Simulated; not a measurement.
# How long does CCSD(T) take for BSiNH3?

BSiNH3 has 6 atoms, and is taken here as neutral and with spin multiplicity 2. A run at the CCSD(T)/def2-TZVPP level (146 basis functions) finished in 41 s, on 2 threads of an Arm Neoverse V1.

Neighbour distances include: Si–N 2.01 Å, B–Si 1.90 Å, B–N 1.54 Å, N–H 1.01 Å. Single points, computed with an electronic-structure code. Settings: def2-TZVPP (146 functions); unrestricted. Each one ran with 2 threads of an Arm Neoverse V1.

| Method | Energy (hartree) | Correlation energy (hartree) | Wall time | Notes |
| --- | --- | --- | --- | --- |
| PBE-D4 | −370.61201 | – | 3.4 s |  |
| r²SCAN-D4 | −370.78804 | – | 8.5 s |  |
| B3LYP-D4 | −370.89592 | – | 3.6 s |  |
| PBE0-D4 | −370.64496 | – | 3.6 s |  |
| ωB97M-V | −370.80742 | – | 12 s |  |
| CCSD(T) | −370.23512 | −0.45431 | 41 s | 7 frozen orbitals |

No ratio to PBE-D4 is drawn for the higher levels, because of different settings or searches for a lower state.

The CCSD(T) run was launched with `dft run in.yaml --threads 2 --pin off --events-out ev --progress --plain --max-ram 4352MiB`.

Each time is the wall time of a single run on a host shared with other jobs, which makes it rough. The program was a development build of December 2026, and later builds may differ in speed. Unless noted, its times include a search for a lower state from other starts. Results belong to these settings; their convergence is not shown here.
